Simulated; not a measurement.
# How long does HSE06 take for ScSi63C64?

The system is a supercell of composition ScSi63C64 with a charge of +1 per cell. A run at the HSE06 level (128 atoms, 1×1×1 shifted k mesh) finished in 63 s, on one NVIDIA H100 GPU and 4 threads of an AMD EPYC 7R13 (Zen 3), building on an earlier run. Every run below took under five minutes.

Cell: 128 atoms, edges of 12.388 Å, angles of 60°, 10.50 Å³ per atom. Single points with forces, run with an electronic-structure code. Settings: no spin polarisation. Each run used one NVIDIA H100 GPU and 4 threads of an AMD EPYC 7R13 (Zen 3).
- PBE (plane waves to 420 eV with PAW (an earlier set); 2×2×2 shifted mesh; started from an earlier run; also populations and analysis of states): 19 s; gap 0.03 eV, largest force 0.254 eV/Å
- r²SCAN (plane waves to 500 eV with PAW (an earlier set); 2×2×2 shifted mesh): 11 s; gap 0.03 eV, largest force 0.308 eV/Å
- HSE06 (plane waves to 420 eV with PAW (an earlier set); 1×1×1 shifted mesh; started from an earlier run; also populations and analysis of states): 63 s; largest force 0.288 eV/Å

No ratio to PBE is drawn for r²SCAN or HSE06, since the runs differ in settings. At one k point in this cell, the results of HSE06 may be off.

Each time is the wall time of a single run on a host shared with other jobs, which makes it rough. Other jobs may have used the GPU too. The times of the program are those of a development build of December 2026. Gaps lie between the cell's highest filled and lowest empty level on the k mesh. Results belong to these settings; their convergence is not shown here.
